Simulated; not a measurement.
CH5AlSiSn: results and run times by method

CH5AlSiSn has 9 atoms, and is taken here as neutral and with spin multiplicity 1. A run at the r²SCAN-D4/def2-SVP level (101 basis functions) needed 2.3 s, on 2 threads of an Arm Neoverse V1.

Neighbour distances include: Sn–Si 2.62 Å, Al–Si 2.76 Å, Si–C 1.76 Å, Al–C 2.03 Å. No bond of normal length joins CH4AlSiSn and H, which come within 2.10 Å. Single points, computed with an electronic-structure code. Each run used 2 threads of an Arm Neoverse V1.

Method     Basis                     Energy (hartree)  Wall time  Notes
r²SCAN-D4  def2-SVP (101 functions)  −787.01146        2.3 s      no search from other starts; core potential
HF         STO-3G (55 functions)     −6527.97972       0.64 s

No cost ratio is given, since the runs differ in settings.

The r²SCAN-D4/def2-SVP run was launched with:
    dft run input.yaml --threads 2 --pin off --max-ram 4350MiB --events-out events.jsonl --progress --plain --runs-dir runs

Each time is the wall time of a single run on a shared host, where other jobs can slow it. The times of the program are those of a development build of December 2026. Unless noted, its times include a search for a lower state from other starts. Results belong to these settings; their convergence is not shown here.
